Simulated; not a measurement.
# What PBE and CCSD(T) cost for Ca2Te3

Ca2Te3 has 5 atoms, and is taken here as neutral and with spin multiplicity 5, which need not be its ground state. A run at the CCSD(T)/def2-SVP level (126 basis functions) needed 1.9 min, on 4 threads of an AMD EPYC 7B13 (Zen 3), building on an earlier run. Every run below took under five minutes.

Neighbour distances: Ca–Te 3.03 to 3.04 Å. Single points, run with an electronic-structure code. Settings: unrestricted; no search from other starts. Hardware for each run: 4 threads of an AMD EPYC 7B13 (Zen 3).

| Method | Basis | Energy (hartree) | Correlation energy (hartree) | Wall time | Notes |
| --- | --- | --- | --- | --- | --- |
| PBE-D4 | def2-TZVP (222 functions) | −2158.97040 | – | 6.0 s | core potential; started from an earlier run |
| r²SCAN-D4 | def2-TZVP (222 functions) | −2159.66819 | – | 13 s | core potential; started from an earlier run |
| HF | STO-3G (107 functions) | −20981.51838 | – | 9.0 s |  |
| B3LYP-D4 | def2-TZVP (222 functions) | −2159.72685 | – | 11 s | core potential; started from an earlier run |
| BHLYP-D4 | def2-TZVP (222 functions) | −2159.27248 | – | 15 s | core potential; started from an earlier run |
| PBE0-D4 | def2-TZVP (222 functions) | −2159.10554 | – | 12 s | core potential; started from an earlier run |
| MP2 | def2-TZVP (222 functions) | −2156.44473 | −1.74428 | 19 s | 22 frozen orbitals; core potential; started from an earlier run |
| CCSD(T) | def2-SVP (126 functions) | −2155.13837 | −0.63556 | 1.9 min | 22 frozen orbitals; core potential; started from an earlier run |

No ratio to PBE-D4/def2-TZVP is drawn for the higher levels, because of different settings or a start from an earlier run. The T1 diagnostic reaches 0.058, so coupled cluster is less dependable here than usual.

The CCSD(T)/def2-SVP run was launched with `dft run in.yaml --threads 4 --pin off --events-out ev --progress --plain --max-ram 4787MiB`.

Times are wall-clock times, each measured once on a shared host, where other jobs can slow it. The program was a development build of December 2026, and later builds may differ in speed. Results belong to these settings; their convergence is not shown here.
